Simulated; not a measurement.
# C4H9FOSi at 3 levels of theory: results, times and hardware

C4H9FOSi (SMILES FC1CC([SiH3])CO1) has 16 atoms, and is taken here as neutral and with spin multiplicity 1. A run at the CCSD(T)/def2-SVP level (147 basis functions) finished in 78 s, on 2 threads of an Intel Xeon at 2.5 GHz (Skylake/Cascade Lake). Every run below took under five minutes.

Neighbour distances include: Si–C 1.89 Å, C–F 1.38 Å, C–O 1.37 to 1.43 Å, C–C 1.52 to 1.53 Å. Single points, computed with an electronic-structure code. Each one ran with 2 threads of an Intel Xeon at 2.5 GHz (Skylake/Cascade Lake).
- MP2 (def2-TZVPP, 354 functions; 11 frozen orbitals): 37 s; energy −621.36429 hartree, correlation energy −1.28084 hartree
- CCSD(T) (def2-SVP, 147 functions; 11 frozen orbitals): 78 s; energy −620.71044 hartree, correlation energy −1.11573 hartree

No ratio is drawn from the two times, since the runs differ in settings.

Another geometry was used too. Neighbour distances include: Si–C 1.92 Å, C–F 1.40 Å, C–O 1.37 to 1.43 Å, C–C 1.52 to 1.53 Å. Single point, computed with an electronic-structure code. Settings: def2-SVP (147 functions); no search from other starts. r²SCAN-D4 took 5.7 s on 2 threads of an Intel Xeon at 2.5 GHz (Skylake/Cascade Lake). Result: energy −621.84577 hartree, HOMO–LUMO gap 7.19 eV.

The CCSD(T)/def2-SVP run was launched with `dft run input.yaml --threads 2 --pin off --max-ram 5220MiB --events-out events.jsonl --progress --plain --runs-dir runs`.

Times are wall-clock times, each measured once on a shared host, where other jobs can slow it. The times of the program are those of a development build of December 2026. Unless noted, its times include a search for a lower state from other starts. Results belong to these settings; their convergence is not shown here.
